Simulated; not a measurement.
# What PBE and B3LYP cost for C5H15AlSe

C5H15AlSe has 22 atoms, and is taken here with a charge of +1 and with spin multiplicity 2. A run at the B3LYP-D4/def2-TZVP level (330 basis functions) finished in 16 s, on one NVIDIA H100 GPU and 2 threads of an AMD EPYC 7R13 (Zen 3), building on an earlier run.

Neighbour distances: Al–Se 2.65 Å, C–Se 1.96 Å, Al–C 1.99 to 2.00 Å, C–H 1.11 Å. Single points, computed with an electronic-structure code. Settings: def2-TZVP (330 functions); unrestricted; no search from other starts. Each run used one NVIDIA H100 GPU and 2 threads of an AMD EPYC 7R13 (Zen 3).

| Method | Energy (hartree) | Wall time | Notes |
| --- | --- | --- | --- |
| PBE-D4 | −2842.57429 | 16 s | started from an earlier run |
| B3LYP-D4 | −2843.43969 | 16 s | started from an earlier run |
| PBE0-D4 | −2842.69906 | 16 s |  |

No ratio to PBE-D4 is drawn for B3LYP-D4 or PBE0-D4, because of different settings or a start from an earlier run. A busy host probably lengthened the runs of PBE-D4, B3LYP-D4 and PBE0-D4.

Another geometry was used too. Neighbour distances: Al–Se 2.51 Å, C–Se 1.95 to 1.96 Å, Al–C 1.93 to 2.07 Å, C–H 0.96 to 1.28 Å. The geometry need not be a minimum. Single point, computed with an electronic-structure code. Settings: STO-3G (67 functions); unrestricted. PBE-QIDH (19 frozen orbitals) took 16 s on one NVIDIA H100 GPU and 2 threads of an AMD EPYC 7R13 (Zen 3). Result: energy −2810.21922 hartree.

A busy host probably lengthened the run of PBE-QIDH.

The B3LYP-D4/def2-TZVP run was launched with `dft run in.yaml --threads 2 --pin off --events-out ev --progress --plain --max-ram 32768MiB --backend cuda --devices 0, --max-vram 18GiB`.

Times are wall-clock times, each measured once on a shared host, where other jobs can slow it. Other jobs may have used the GPU too. The program was a development build of December 2026, and later builds may differ in speed. Unless noted, its times include a search for a lower state from other starts. The results hold for the settings shown, and need not be converged.
